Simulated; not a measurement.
# GaSiH3BrCl at 2 levels of theory: results, times and hardware

GaSiH3BrCl (SMILES [SiH3][Ga]([Cl])[Br]) has 7 atoms, and is taken here as neutral and with spin multiplicity 3, which need not be its ground state. A run at the PBE0/def2-TZVPD level (227 basis functions) took 31 s, on 2 threads of an Intel Xeon Platinum 8375C (Ice Lake). Every run below took under a minute.

Neighbour distances: Ga–Br 2.29 Å, Ga–Cl 2.15 Å, Ga–Si 2.39 Å, Si–H 1.49 Å. Single point, run with an electronic-structure code. Settings: def2-TZVPD (227 functions); unrestricted. PBE0 took 31 s on 2 threads of an Intel Xeon Platinum 8375C (Ice Lake). Result: energy −5249.66575 hartree.

Another geometry was used too. Neighbour distances: Ga–Br 2.34 Å, Ga–Cl 2.11 Å, Ga–Si 2.42 Å, Si–H 1.47 Å. Single point, computed with an electronic-structure code. Settings: def2-SVP (115 functions); unrestricted; no search from other starts. r²SCAN-D4 took 3.6 s on 2 threads of an Intel Xeon Platinum 8375C (Ice Lake). Result: energy −5249.60386 hartree.

The PBE0/def2-TZVPD run was launched with `dft run input.yaml --threads 2 --pin off --max-ram 4350MiB --events-out events.jsonl --progress --plain --runs-dir runs`.

Each time is the wall time of a single run on a host shared with other jobs, which makes it rough. The program was a development build of December 2026, and later builds may differ in speed. Unless noted, its times include a search for a lower state from other starts. Results belong to these settings; their convergence is not shown here.
